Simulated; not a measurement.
# How long does CCSD(T) take for C2H7GeNa?

C2H7GeNa (SMILES [CH3][GeH]([CH3])[Na]) has 11 atoms, and is taken here as neutral and with spin multiplicity 1. A run at the CCSD(T)/def2-SVP level (110 basis functions) needed 18 s, on 2 threads of an Arm Neoverse V1. Every run below took under a minute.

Neighbour distances: Na–Ge 2.78 Å, Ge–C 1.99 Å, Ge–H 1.57 Å, C–H 1.10 Å. Single points, run with an electronic-structure code. Hardware for each run: 2 threads of an Arm Neoverse V1.
- PBE0 (def2-TZVPD, 226 functions; also forces): 12 s; energy −2319.28841 hartree, HOMO–LUMO gap 3.34 eV, dipole 6.91 D
- MP2 (def2-TZVPP, 240 functions; 12 frozen orbitals): 8.4 s; energy −2317.86001 hartree, correlation energy −0.80316 hartree
- CCSD(T) (def2-SVP, 110 functions; 12 frozen orbitals): 18 s; energy −2317.24072 hartree, correlation energy −0.59618 hartree

No ratio to PBE0/def2-TZVPD is drawn for MP2/def2-TZVPP or CCSD(T)/def2-SVP, since the runs differ in settings.

Another geometry was used too. Neighbour distances: Na–Ge 2.66 Å, Ge–C 2.00 Å, Ge–H 1.57 Å, C–H 1.09 Å. Single point, computed with an electronic-structure code. Settings: def2-SVP (110 functions); no search from other starts. r²SCAN-D4 took 2.9 s on 2 threads of an Arm Neoverse V1. Result: energy −2319.25108 hartree.

The CCSD(T)/def2-SVP run was launched with `dft run input.yaml --threads 2 --pin off --max-ram 4350MiB --events-out events.jsonl --progress --plain --runs-dir runs`.

Each time is the wall time of a single run on a host shared with other jobs, which makes it rough. The times of the program are those of a development build of December 2026. Unless noted, its times include a search for a lower state from other starts. The results hold for the settings shown, and need not be converged.
